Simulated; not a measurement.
# The cost of calculations on CH4OTe

CH4OTe has 7 atoms, and is taken here as neutral and with spin multiplicity 1. A run at the CCSD(T)/def2-TZVPP level (168 basis functions) needed 20 s, on 2 threads of an Intel Xeon 6975P-C (Granite Rapids). Every run below took under a minute.

Neighbour distances include: C–Te 2.32 Å, C–O 1.33 Å, Te–H 1.65 to 1.73 Å, O–H 0.97 Å. Single points, computed with an electronic-structure code. Settings: def2-TZVPP (168 functions); core potential. Each one ran with 2 threads of an Intel Xeon 6975P-C (Granite Rapids).

| Method | Energy (hartree) | Correlation energy (hartree) | HOMO–LUMO gap (eV) | Wall time | Notes |
| --- | --- | --- | --- | --- | --- |
| PBE-D4 | −383.55172 | – | – | 0.95 s |  |
| r²SCAN-D4 | −383.72615 | – | – | 1.6 s |  |
| B3LYP-D4 | −383.78420 | – | – | 1.2 s |  |
| PBE0-D4 | −383.56344 | – | 4.15 | 1.2 s |  |
| ωB97M-V | −383.59571 | – | – | 3.5 s |  |
| CCSD(T) | −382.88154 | −0.91630 | – | 20 s | 6 frozen orbitals |

On like hardware and at like settings, ωB97M-V took about 2.2 times as long as r²SCAN-D4, and CCSD(T) about 12 times.

The CCSD(T) run was launched with `dft run in.yaml --threads 2 --pin off --events-out ev --progress --plain --max-ram 4352MiB`.

Times are wall-clock times, each measured once on a shared host, where other jobs can slow it. The times of the program are those of a development build of December 2026. Unless noted, its times include a search for a lower state from other starts. Results belong to these settings; their convergence is not shown here.
